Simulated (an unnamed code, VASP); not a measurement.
What r²SCAN cost for LuPO4

The system is a crystal of composition LuPO4. A relaxation of cell and atoms at the r²SCAN+rVV10 level (6 atoms, 8×8×8 k mesh) finished in 70 s in the unnamed code, on 2 threads of an Arm Neoverse V1.

Starting cell: 6 atoms, space group R-3m, edges of 5.458 Å, angles of 38.7°, 9.54 Å³ per atom. Relaxation of cell and atoms, run with the unnamed code. Settings: plane waves to 500 eV with PAW; an 8×8×8 k mesh; no spin polarisation. r²SCAN+rVV10 took 70 s on 2 threads of an Arm Neoverse V1. Result: relaxed volume 9.52 Å³/atom, gap 0.53 eV.

The cell is the same as at the start above. Single point with forces, stress and fields on a grid, computed with VASP 6.6.1. Settings: plane waves to 600 eV with PAW (Lu, O, P); a 6×6×6 k mesh; no spin polarisation; PBEsol. Result: gap 0.27 eV, pressure 0.6 GPa, largest force 0.055 eV/Å.

The r²SCAN+rVV10 run was launched with:
    dft run input.yaml --threads 2 --pin off --max-ram 2211MiB --backend cpu --events-out ev --progress --plain --runs-dir out

Each time is the wall time of a single run on a shared host, where other jobs can slow it. The unnamed code was a development build of December 2026, and later builds may differ in speed. Gaps are read on the k mesh, which can miss the band edges. Results belong to these settings; their convergence is not shown here.
